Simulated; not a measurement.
# The cost of calculations on KBa7Sn8O24

The system is a supercell of composition KBa7Sn8O24 with a charge of −1 per cell. A run at the HSE06 level (40 atoms, 1×1×1 shifted k mesh) took 46 s, on one NVIDIA H100 GPU and 2 threads of an AMD EPYC 7R13 (Zen 3). Every run below took under a minute.

Cell: 40 atoms, edges of 8.244 Å, angles of 90°, 14.01 Å³ per atom. Single points with forces, populations and analysis of states, run with an electronic-structure code. Settings: a 1×1×1 shifted k mesh; no spin polarisation; symmetry off.
- r²SCAN (plane waves to 500 eV with PAW; also fields on a grid): 54 s on 2 threads of an AMD EPYC 7R13 (Zen 3); gap 3.19 eV, largest force 0.083 eV/Å
- HSE06 (plane waves to 420 eV with PAW): 46 s on one NVIDIA H100 GPU and 2 threads of an AMD EPYC 7R13 (Zen 3); gap 4.20 eV, largest force 0.064 eV/Å

No ratio is drawn from the two times, since the runs differ in hardware and settings.

The HSE06 run was launched with `dft run in.yaml --threads 2 --pin off --max-ram 30400MiB --runs-dir r --events-out ev --progress --plain --backend cuda --devices 0, --max-vram 18GiB`.

Times are wall-clock times, each measured once on a host shared with other jobs, which makes it rough. Other jobs may have used the GPU too. The times of the program are those of a development build of December 2026. Gaps lie between the cell's highest filled and lowest empty level on the k mesh. The 1×1×1 mesh is coarse, and a denser one would cost more. The results hold for the settings shown, and need not be converged.
